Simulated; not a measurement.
# How long does HSE06 take for CsH?

The system is a periodic cell of composition CsH. A run at the HSE06 level (2 atoms, 6×6×6 k mesh) needed 12 min, on 1 thread of an Arm Neoverse V1.

Cell: 2 atoms, edges of 4.547, 4.547 and 4.549 Å, angles of 120°, 120° and 60°, 33.25 Å³ per atom. Single points with forces, stress, bands on a path, DOS and populations, computed with an electronic-structure code. Settings: plane waves to 420 eV with PAW; no spin polarisation. Hardware for each run: 1 thread of an Arm Neoverse V1.
- PBE (8×8×8 mesh; also Bader charges and fields on a grid): 27 s; gap 2.36 eV, pressure 0.0 GPa
- HSE06 (6×6×6 mesh): 12 min; gap 3.28 eV, pressure −0.1 GPa

No cost ratio is given, since the runs differ in settings.

The HSE06 run was launched with `dft run input.yaml --threads 1 --pin off --max-ram 3072MiB --backend cpu --events-out ev --progress --plain --runs-dir out`.

Each time is the wall time of a single run on a host shared with other jobs, which makes it rough. The times of the program are those of a development build of December 2026. Gaps are read on the k mesh, which can miss the band edges. Results belong to these settings; their convergence is not shown here.
